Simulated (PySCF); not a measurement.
The cost of calculations on C6H8O

C6H8O (SMILES O=CC1=CCCC1) has 15 atoms, and is taken here as neutral and with spin multiplicity 1. An NMR calculation at the B3LYP/6-31++G** level (174 basis functions) took 20 s in PySCF, on 1 thread of an Arm Neoverse V2.

Neighbour distances: C–O 1.21 Å, C–C 1.34 to 1.54 Å, C–H 1.08 to 1.11 Å. NMR calculations with field gradients, computed with PySCF 2.14.0 (with in-house routines). Settings: density fitting. Each one ran with 1 thread of an Arm Neoverse V2.

Method  Basis                      Mean C shielding (ppm)  Mean H shielding (ppm)  HOMO–LUMO gap (eV)  Wall time
B3LYP   6-31++G** (174 functions)  99.9                    27.90                   5.28                20 s
PBE0    pcSseg-1 (159 functions)   86.4                    27.73                   5.74                17 s

No cost ratio is given, since the runs differ in settings.

Times are wall-clock times, each measured once on a host shared with other jobs, which makes it rough. Results belong to these settings; their convergence is not shown here.
